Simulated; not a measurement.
The cost of calculations on GaSi2NH6Cl2

GaSi2NH6Cl2 has 12 atoms, and is taken here as neutral and with spin multiplicity 1. A run at the r²SCAN-D4/def2-SVP level (148 basis functions) finished in 4.8 s, on 2 threads of an Arm Neoverse V1.

Neighbour distances include: Ga–Cl 2.08 to 2.32 Å, Ga–N 1.91 Å, Si–Cl 2.15 Å, Si–Si 2.34 Å. Single points, run with an electronic-structure code. Each run used 2 threads of an Arm Neoverse V1.

Method     Basis                     Energy (hartree)  HOMO–LUMO gap (eV)  Wall time  Notes
r²SCAN-D4  def2-SVP (148 functions)  −3481.82529       3.73                4.8 s      no search from other starts
HF         STO-3G (65 functions)     −3438.67178       –                   0.60 s

No ratio is drawn from the two times, since the runs differ in settings.

The r²SCAN-D4/def2-SVP run was launched with:
    dft run input.yaml --threads 2 --pin off --max-ram 6090MiB --events-out events.jsonl --progress --plain --runs-dir runs

Times are wall-clock times, each measured once on a shared host, where other jobs can slow it. The program was a development build of December 2026, and later builds may differ in speed. Unless noted, its times include a search for a lower state from other starts. The results hold for the settings shown, and need not be converged.
